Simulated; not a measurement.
What r²SCAN and CCSD(T) cost for C4H5F3S

C4H5F3S (SMILES FC(F)(F)C1CC1S) has 13 atoms, and is taken here as neutral and with spin multiplicity 1. A run at the CCSD(T)/def2-SVP level (141 basis functions) finished in 21 s, on 2 threads of an Intel Xeon 6975P-C (Granite Rapids).

Neighbour distances include: C–S 1.80 Å, C–F 1.34 to 1.35 Å, C–C 1.50 to 1.51 Å, S–H 1.35 Å. Single points, computed with an electronic-structure code. Hardware for each run: 2 threads of an Intel Xeon 6975P-C (Granite Rapids).

Method   Basis                       Energy (hartree)  Correlation energy (hartree)  Wall time  Notes
MP2      def2-TZVPP (329 functions)  −851.98109        −1.57426                      9.6 s      12 frozen orbitals
CCSD(T)  def2-SVP (141 functions)    −851.03322        −1.30714                      21 s       12 frozen orbitals

No ratio is drawn from the two times, since the runs differ in settings.

Another geometry was used too. Neighbour distances include: C–S 1.80 Å, C–F 1.34 Å, C–C 1.49 to 1.51 Å, S–H 1.33 Å. Single point, run with an electronic-structure code. Settings: def2-SVP (141 functions); no search from other starts. r²SCAN-D4 took 1.6 s on 2 threads of an Intel Xeon 6975P-C (Granite Rapids). Result: energy −852.42712 hartree, HOMO–LUMO gap 5.97 eV.

The CCSD(T)/def2-SVP run was launched with:
    dft run input.yaml --threads 2 --pin off --max-ram 5220MiB --events-out events.jsonl --progress --plain --runs-dir runs

Times are wall-clock times, each measured once on a shared host, where other jobs can slow it. The program was a development build of December 2026, and later builds may differ in speed. Unless noted, its times include a search for a lower state from other starts. Results belong to these settings; their convergence is not shown here.
